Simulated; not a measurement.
# How long does CCSD(T) take for C7H5F?

C7H5F (SMILES C#CC1=CCC=C1F) has 13 atoms, and is taken here as neutral and with spin multiplicity 1. A run at the CCSD(T)/def2-SVP level (137 basis functions) took 74 s, on 2 threads of an Intel Xeon at 2.5 GHz (Skylake/Cascade Lake). Every run below took under five minutes.

Neighbour distances: C–F 1.33 Å, C–C 1.21 to 1.50 Å, C–H 1.07 to 1.11 Å. Single points, computed with an electronic-structure code. Hardware for each run: 2 threads of an Intel Xeon at 2.5 GHz (Skylake/Cascade Lake).

| Method | Basis | Energy (hartree) | Correlation energy (hartree) | Wall time | Notes |
| --- | --- | --- | --- | --- | --- |
| MP2 | def2-TZVPP (318 functions) | −368.78909 | −1.33233 | 41 s | 8 frozen orbitals |
| CCSD(T) | def2-SVP (137 functions) | −368.20762 | −1.17101 | 74 s | 8 frozen orbitals |

No cost ratio is given, since the runs differ in settings.

Another geometry was used too. Neighbour distances: C–F 1.34 Å, C–C 1.20 to 1.49 Å, C–H 1.05 to 1.09 Å. Single point, run with an electronic-structure code. Settings: def2-SVP (137 functions); no search from other starts. r²SCAN-D4 took 4.8 s on 2 threads of an Intel Xeon at 2.5 GHz (Skylake/Cascade Lake). Result: energy −369.00619 hartree, HOMO–LUMO gap 3.72 eV.

The CCSD(T)/def2-SVP run was launched with `dft run input.yaml --threads 2 --pin off --max-ram 5220MiB --events-out events.jsonl --progress --plain --runs-dir runs`.

Times are wall-clock times, each measured once on a shared host, where other jobs can slow it. The program was a development build of December 2026, and later builds may differ in speed. Unless noted, its times include a search for a lower state from other starts. Results belong to these settings; their convergence is not shown here.
